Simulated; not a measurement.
# Timings for CHFSiSn: HF and r²SCAN

CHFSiSn (SMILES FC=[Si]=[Sn]) has 5 atoms, and is taken here as neutral and with spin multiplicity 3, which need not be its ground state. A run at the r²SCAN-D4/def2-SVP level (77 basis functions) finished in 4.8 s, on 1 thread of an Arm Neoverse V1.

Neighbour distances: Sn–Si 2.40 Å, Si–C 1.78 Å, C–F 1.38 Å, C–H 1.08 Å. Single points, run with an electronic-structure code. Settings: unrestricted. Hardware for each run: 1 thread of an Arm Neoverse V1.

| Method | Basis | Energy (hartree) | Wall time | Notes |
| --- | --- | --- | --- | --- |
| r²SCAN-D4 | def2-SVP (77 functions) | −642.01992 | 4.8 s | no search from other starts; core potential |
| HF | STO-3G (47 functions) | −6384.75152 | 7.8 s |  |

No ratio is drawn from the two times, since the runs differ in settings. ⟨S²⟩ of the unrestricted determinant reaches 2.50, against 2.00 for a pure spin state.

The r²SCAN-D4/def2-SVP run was launched with `dft run input.yaml --threads 1 --pin off --max-ram 2610MiB --events-out events.jsonl --progress --plain --runs-dir runs`.

Each time is the wall time of a single run on a host shared with other jobs, which makes it rough. The program was a development build of December 2026, and later builds may differ in speed. Unless noted, its times include a search for a lower state from other starts. Results belong to these settings; their convergence is not shown here.
